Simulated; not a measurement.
# The cost of calculations on B8Si

B8Si has 9 atoms, and is taken here with a charge of −1 and with spin multiplicity 2. A run at the PBE0-D4/def2-TZVPD level (339 basis functions) needed 25 s, on 4 threads of an Intel Xeon Platinum 8223CL.

Neighbour distances: B–Si 1.92 to 2.12 Å, B–B 1.53 to 1.87 Å. Single points, run with an electronic-structure code. Settings: def2-TZVPD (339 functions); unrestricted; no search from other starts. Each one ran with 4 threads of an Intel Xeon Platinum 8223CL.

| Method | Energy (hartree) | Wall time | Notes |
| --- | --- | --- | --- |
| PBE-D4 | −487.76404 | 19 s | started from an earlier run |
| PBE0-D4 | −487.80727 | 25 s |  |
| ωB97X-V | −488.06470 | 96 s | started from an earlier run |

No ratio to PBE-D4 is drawn for PBE0-D4 or ωB97X-V, because of different settings or a start from an earlier run. ⟨S²⟩ of the unrestricted determinant reaches 1.13, against 0.75 for a pure spin state.

The PBE0-D4 run was launched with `dft run in.yaml --threads 4 --pin off --events-out ev --progress --plain --max-ram 8704MiB`.

Times are wall-clock times, each measured once on a shared host, where other jobs can slow it. The times of the program are those of a development build of December 2026. Results belong to these settings; their convergence is not shown here.
